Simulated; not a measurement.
# C4H9ClGaN: results and run times by method

C4H9ClGaN (SMILES C#[C][Ga-]([NH3+])([Cl])[CH2]C) has 16 atoms, and is taken here as neutral and with spin multiplicity 1. A run at the CCSD(T)/def2-SVP level (165 basis functions) needed 61 s, on 4 threads of an Arm Neoverse V1. Every run below took under five minutes.

Neighbour distances include: Ga–Cl 2.21 Å, Ga–N 2.12 Å, Ga–C 1.94 to 1.97 Å, C–C 1.22 to 1.53 Å. Single points, computed with an electronic-structure code. Hardware for each run: 4 threads of an Arm Neoverse V1.
- MP2 (def2-TZVPP, 371 functions; 19 frozen orbitals): 14 s; energy −2595.35666 hartree, correlation energy −1.30536 hartree
- CCSD(T) (def2-SVP, 165 functions; 19 frozen orbitals): 61 s; energy −2594.56942 hartree, correlation energy −1.16209 hartree

No ratio is drawn from the two times, since the runs differ in settings.

Another geometry was used too. Neighbour distances include: Ga–Cl 2.11 Å, Ga–N 2.25 Å, Ga–C 1.98 to 2.04 Å, C–C 1.21 to 1.53 Å. Single point, run with an electronic-structure code. Settings: def2-SVP (165 functions); no search from other starts. r²SCAN-D4 took 2.5 s on 4 threads of an Arm Neoverse V1. Result: energy −2596.96539 hartree.

The CCSD(T)/def2-SVP run was launched with `dft run input.yaml --threads 4 --pin off --max-ram 7830MiB --events-out events.jsonl --progress --plain --runs-dir runs`.

Each time is the wall time of a single run on a host shared with other jobs, which makes it rough. The program was a development build of December 2026, and later builds may differ in speed. Unless noted, its times include a search for a lower state from other starts. Results belong to these settings; their convergence is not shown here.
